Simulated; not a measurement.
# MgZn2 at 2 levels of theory: results, times and hardware

The system is a crystal of composition MgZn2. A relaxation of cell and atoms at the r²SCAN level (12 atoms, 7×7×4 k mesh) took 18 s, on 4 threads of an AMD EPYC 9R45 (Zen 5). Every run below took under ten minutes.

Starting cell: 12 atoms, space group P6_3/mmc, edges of 5.150, 5.150 and 8.480 Å, angles of 90°, 90° and 120°, 16.23 Å³ per atom. Relaxations of cell and atoms, run with an electronic-structure code. Settings: no spin polarisation.

| Method | Basis | k mesh | Relaxed volume (Å³/atom) | Gap (eV) | Wall time | Hardware |
| --- | --- | --- | --- | --- | --- | --- |
| PBE | PAW, 420 eV | 12×12×6 | 16.70 | none | 6.9 min | 1 thread, Arm Neoverse V1 |
| r²SCAN | PAW (an earlier set), 500 eV | 7×7×4 | 16.04 | none | 18 s | 4 threads, AMD EPYC 9R45 (Zen 5) |

No ratio is drawn from the two times, since the runs differ in hardware and settings.

The r²SCAN run was launched with `dft run input.yaml --threads 4 --pin off --max-ram 10240MiB --backend cpu --events-out ev --progress --plain --runs-dir out`.

Times are wall-clock times, each measured once on a host shared with other jobs, which makes it rough. The program was a development build of December 2026, and later builds may differ in speed. Results belong to these settings; their convergence is not shown here.
